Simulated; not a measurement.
La35GaO54 at 3 levels of theory: results, times and hardware

The system is a supercell of composition La35GaO54. A run at the HSE06 level (90 atoms, 1×1×1 k mesh) finished in 5.0 min, on 8 threads of an Intel Xeon 6975P-C (Granite Rapids), building on an earlier run. Every run below took under ten minutes.

Cell: 90 atoms, edges of 11.822, 11.822 and 12.376 Å, angles of 90°, 90° and 120°, 16.64 Å³ per atom. Single points with forces, computed with an electronic-structure code. Settings: a 1×1×1 k mesh; no spin polarisation. Each one ran with 8 threads of an Intel Xeon 6975P-C (Granite Rapids).

Method  Basis                         Gap (eV)  Largest force (eV/Å)  Wall time  Notes
PBE     PAW (an earlier set), 420 eV  3.64      0.011                 11 s       started from an earlier run
r²SCAN  PAW (an earlier set), 500 eV  4.07      0.366                 23 s
HSE06   PAW (an earlier set), 420 eV  5.15      0.335                 5.0 min    started from an earlier run; also populations and analysis of states

No ratio to PBE is drawn for r²SCAN or HSE06, since the runs differ in settings. The gap is 1.51 eV wider with HSE06 than with PBE.

The HSE06 run was launched with:
    dft run input.yaml --threads 8 --pin off --max-ram 19783MiB --backend cpu --events-out ev --progress --plain --runs-dir out

Times are wall-clock times, each measured once on a shared host, where other jobs can slow it. The times of the program are those of a development build of December 2026. Gaps lie between the cell's highest filled and lowest empty level on the k mesh. Results belong to these settings; their convergence is not shown here.
